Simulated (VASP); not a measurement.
A run of VASP 6.6.1 is set up as follows.

INCAR

```
ALGO = Normal
EDIFF = 1E-8
ENCUT = 600
GGA = CA
IBRION = 6
ISIF = 3
ISMEAR = -1
LASPH = T
LCHARG = F
LREAL = F
LWAVE = F
NELM = 80
NFREE = 2
NSW = 1
POTIM = 0.015
PREC = Accurate
SIGMA = 0.05
```

KPOINTS

```
k-points
0
Gamma
  8 8 8
```

The input POSCAR:

```
Ta
1.0
   -1.6512800000      1.6512800000      1.6512800000
    1.6512800000     -1.6512800000      1.6512800000
    1.6512800000      1.6512800000     -1.6512800000
Ta
1
Direct
    0.0000000000      0.0000000000      0.0000000000
```

Potentials or basis: VASP PAW LDA potentials, release 64 (Ta_pv).

Launch:

```bash
$ cat potpaw_LDA.64/Ta_pv/POTCAR > POTCAR
$ mpirun -np 1 vasp_std > vasp.out
```

Q: Estimate the elastic constants C11, C12, C44.

A: 274, 149, 101 GPa.

Q: What does it give for the Voigt bulk modulus?

A: 191 GPa.

Elastic tensor in Voigt notation (GPa, in the Cartesian axes of the cell as first typed):
```
274 149 149   0   0   0
149 274 149   0   0   0
149 149 274   0   0   0
  0   0   0 101   0   0
  0   0   0   0 101   0
  0   0   0   0   0 101
```

Note on the elastic constants: the cell is under a tension of 9.8 GPa (a pressure of −9.8 GPa), the mean of the first three numbers on the first "in kB" line of OUTCAR. With IBRION = 6, VASP's tables follow a convention in which the nine constants of the upper-left block (C11, C12, …, C33) lack the cell's pressure, while stability, moduli and sound speeds follow from the slopes of stress against strain, which include it. So 9.8 GPa was taken from those nine, and the others, such as C44, are unchanged. That makes C11 274 GPa in place of 284, and the Voigt bulk modulus 191 GPa in place of 201.

Caveat: the cell is under stress, which shifts elastic constants. The run has no spin-orbit coupling, so splittings on Ta are missing.

Run time: the LDA elastic-constant run behind this took 90 s (wall time) on one MPI rank of AMD EPYC 9R45 (Zen 5). The host was shared, so the time is rough.
